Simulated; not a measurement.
# How long does CCSD(T) take for C6H8Si?

C6H8Si (SMILES C#CC[SiH2]CC#C) has 15 atoms, and is taken here as neutral and with spin multiplicity 1. A run at the CCSD(T)/def2-SVP level (142 basis functions) finished in 13 s, on 2 threads of an Intel Xeon 6975P-C (Granite Rapids). Every run below took under a minute.

Neighbour distances: Si–C 1.90 Å, C–C 1.22 to 1.45 Å, Si–H 1.49 Å, C–H 1.07 to 1.11 Å. Single points, computed with an electronic-structure code. Each one ran with 2 threads of an Intel Xeon 6975P-C (Granite Rapids).
- MP2 (def2-TZVPP, 340 functions; 11 frozen orbitals): 9.0 s; energy −521.84455 hartree, correlation energy −1.07066 hartree
- CCSD(T) (def2-SVP, 142 functions; 11 frozen orbitals): 13 s; energy −521.39375 hartree, correlation energy −0.98030 hartree

No ratio is drawn from the two times, since the runs differ in settings.

Another geometry was used too. Neighbour distances: Si–C 1.91 to 1.92 Å, C–C 1.20 to 1.44 Å, Si–H 1.47 Å, C–H 1.05 to 1.09 Å. Single point, computed with an electronic-structure code. Settings: def2-SVP (142 functions); no search from other starts. r²SCAN-D4 took 1.9 s on 2 threads of an Intel Xeon 6975P-C (Granite Rapids). Result: energy −522.37011 hartree, HOMO–LUMO gap 6.61 eV.

The CCSD(T)/def2-SVP run was launched with `dft run input.yaml --threads 2 --pin off --max-ram 5220MiB --events-out events.jsonl --progress --plain --runs-dir runs`.

Times are wall-clock times, each measured once on a host shared with other jobs, which makes it rough. The times of the program are those of a development build of December 2026. Unless noted, its times include a search for a lower state from other starts. The results hold for the settings shown, and need not be converged.
